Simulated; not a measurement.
# CH2BS at 6 levels of theory: results, times and hardware

CH2BS (SMILES B=C=[SH+]) has 5 atoms, and is taken here with a charge of +1 and with spin multiplicity 1. A run at the CCSD(T)/def2-TZVPP level (132 basis functions) finished in 12 s, on 2 threads of an Arm Neoverse N1. Every run below took under a minute.

Neighbour distances: C–S 1.56 Å, B–C 1.40 Å, S–H 1.37 Å, B–H 1.17 Å. Single points, run with an electronic-structure code. Settings: def2-TZVPP (132 functions). Each run used 2 threads of an Arm Neoverse N1.
- PBE-D4: 1.6 s; energy −461.70296 hartree
- r²SCAN-D4: 3.9 s; energy −461.89261 hartree
- B3LYP-D4: 2.1 s; energy −461.99342 hartree
- PBE0-D4: 1.9 s; energy −461.73721 hartree, HOMO–LUMO gap 2.93 eV
- ωB97M-V: 7.0 s; energy −461.91340 hartree
- CCSD(T) (7 frozen orbitals): 12 s; energy −461.33362 hartree, correlation energy −0.44276 hartree

At the same numerical settings on the same kind of machine, r²SCAN-D4 took about 2.3 times as long as PBE-D4, ωB97M-V about 4.2 times and CCSD(T) about 7.0 times.

The CCSD(T) run was launched with `dft run in.yaml --threads 2 --pin off --events-out ev --progress --plain --max-ram 4352MiB`.

Each time is the wall time of a single run on a host shared with other jobs, which makes it rough. The program was a development build of December 2026, and later builds may differ in speed. Unless noted, its times include a search for a lower state from other starts. Results belong to these settings; their convergence is not shown here.
